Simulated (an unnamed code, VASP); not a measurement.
# The cost of calculations on Be25SO24

The system is a slab of composition Be25SO24. A run at the HSE06 level (50 atoms, 1×1×1 k mesh) finished in 15 s in the unnamed code, on one NVIDIA GB300 GPU and 8 threads of an Arm Neoverse V2.

Cell: 50 atoms, edges of 13.334, 13.334 and 15.000 Å, angles of 90°, 90° and 120°. Single point with forces, populations and analysis of states, run with the unnamed code. Settings: plane waves to 420 eV with PAW; a 1×1×1 k mesh; no spin polarisation. HSE06 took 15 s on one NVIDIA GB300 GPU and 8 threads of an Arm Neoverse V2. Result: gap 6.21 eV, largest force 0.143 eV/Å.

The cell is the same as above. Single point with forces and stress, run with VASP 6.6.1. Settings: plane waves to 520 eV with PAW (Be, O, S); a 1×1×1 k mesh; no spin polarisation; PBEsol. Result: gap 5.14 eV, largest force 0.037 eV/Å.

The HSE06 run was launched with `dft run in.yaml --threads 8 --pin off --max-ram 118750MiB --runs-dir r --events-out ev --progress --plain --backend cuda --devices 0,`.

Times are wall-clock times, each measured once on a host shared with other jobs, which makes it rough. Other jobs may have used the GPU too. The times of the unnamed code are those of a development build of December 2026. Gaps lie between the cell's highest filled and lowest empty level on the k mesh. Results belong to these settings; their convergence is not shown here.
